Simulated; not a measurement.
# The cost of calculations on In3SbAs2

The system is a crystal of composition In3SbAs2. A run at the HSE06 level (6 atoms, 6×6×6 k mesh) needed 7.8 min, on 4 threads of an Intel Xeon 6975P-C (Granite Rapids).

Cell: 6 atoms, space group I-4m2, edges of 9.889 Å, angles of 154.1°, 154.1° and 36.9°, 30.66 Å³ per atom. Single points with forces and stress, run with an electronic-structure code. Settings: a 6×6×6 k mesh; no spin polarisation.

| Method | Basis | Gap (eV) | Pressure (GPa) | Largest force (eV/Å) | Wall time | Hardware | Notes |
| --- | --- | --- | --- | --- | --- | --- | --- |
| PBE | PAW, 420 eV | none | 1.8 | 0.010 | 5.5 s | 4 threads, Arm Neoverse V2 |  |
| r²SCAN | PAW, 500 eV | none | 0.0 | 0.003 | 43 s | 2 threads, Arm Neoverse N1 |  |
| HSE06 | PAW, 420 eV | 0.13 | −0.1 | 0.032 | 7.8 min | 4 threads, Intel Xeon 6975P-C (Granite Rapids) | also bands on a path |

No ratio to PBE is drawn for r²SCAN or HSE06, since the runs differ in hardware and settings. HSE06 gives a gap of 0.13 eV where PBE gives none.

Starting cell: 6 atoms, space group I-4m2, edges of 10.011 Å, angles of 154.1°, 154.1° and 36.9°, 31.83 Å³ per atom. Relaxation of cell and atoms, run with an electronic-structure code. Settings: plane waves to 500 eV with PAW; an 8×8×8 k mesh; no spin polarisation. r²SCAN took 58 s on 4 threads of an Intel Xeon 6975P-C (Granite Rapids). Result: relaxed volume 30.66 Å³/atom, no gap.

The HSE06 run was launched with `dft run input.yaml --threads 4 --pin off --max-ram 6451MiB --backend cpu --events-out ev --progress --plain --runs-dir out`.

Each time is the wall time of a single run on a host shared with other jobs, which makes it rough. The times of the program are those of a development build of December 2026. Gaps are read on the k mesh, which can miss the band edges. The results hold for the settings shown, and need not be converged.
